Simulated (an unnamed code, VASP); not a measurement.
What PBE and r²SCAN cost for HfSi

The system is a periodic cell of composition HfSi. A relaxation of cell and atoms at the r²SCAN level (2 atoms, 6×6×6 k mesh) needed 29 min in VASP, with 1 MPI rank on an AMD EPYC 9R45 (Zen 5).

Starting cell: 2 atoms, edges of 3.674, 3.674 and 3.673 Å, angles of 60°, 60.1° and 60°, 17.55 Å³ per atom. Relaxation of cell and atoms, computed with VASP 6.6.1. Settings: plane waves to 600 eV with PAW (Hf_pv, Si); a 6×6×6 k mesh; no spin polarisation. r²SCAN took 29 min with 1 MPI rank on an AMD EPYC 9R45 (Zen 5). Result: relaxed volume 19.04 Å³/atom, no gap.

The time of r²SCAN includes a first step with PBE, which took 22 s.

Starting cell: 6 atoms, space group P3_221, edges of 3.730, 3.730 and 8.546 Å, angles of 90°, 90° and 120°, 17.16 Å³ per atom. Relaxation of cell and atoms, run with the unnamed code. Settings: plane waves to 420 eV with PAW; a 6×6×2 k mesh; no spin polarisation; PBE. Result: relaxed volume 19.15 Å³/atom, no gap.

Each step of the r²SCAN run was launched with:
    mpirun -np 1 vasp_std > vasp.out

Times are wall-clock times, each measured once on a shared host, where other jobs can slow it. The results hold for the settings shown, and need not be converged.
